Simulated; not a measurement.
# ZnB2NH3: results and run times by method

ZnB2NH3 has 7 atoms, and is taken here as neutral and with spin multiplicity 1. A run at the CCSD(T)/def2-TZVP level (159 basis functions) finished in 41 s, on 2 threads of an Intel Xeon at 2.5 GHz (Skylake/Cascade Lake). Every run below took under a minute.

Neighbour distances: B–N 1.25 to 1.41 Å, B–H 1.18 to 1.21 Å. No bond of normal length joins B2NH3 and Zn, which come within 2.66 Å. Single points, computed with an electronic-structure code. Each run used 2 threads of an Intel Xeon at 2.5 GHz (Skylake/Cascade Lake).

| Method | Basis | Energy (hartree) | Correlation energy (hartree) | HOMO–LUMO gap (eV) | Dipole (D) | Wall time | Notes |
| --- | --- | --- | --- | --- | --- | --- | --- |
| PBE0 | def2-TZVPD (189 functions) | −1885.31139 | – | 4.54 | 1.42 | 11 s | also forces |
| CCSD(T) | def2-TZVP (159 functions) | −1884.45428 | −1.03156 | – | – | 41 s | 8 frozen orbitals |

No ratio is drawn from the two times, since the runs differ in settings.

The CCSD(T)/def2-TZVP run was launched with `dft run input.yaml --threads 2 --pin off --max-ram 4350MiB --events-out events.jsonl --progress --plain --runs-dir runs`.

Each time is the wall time of a single run on a shared host, where other jobs can slow it. The program was a development build of December 2026, and later builds may differ in speed. Unless noted, its times include a search for a lower state from other starts. The results hold for the settings shown, and need not be converged.
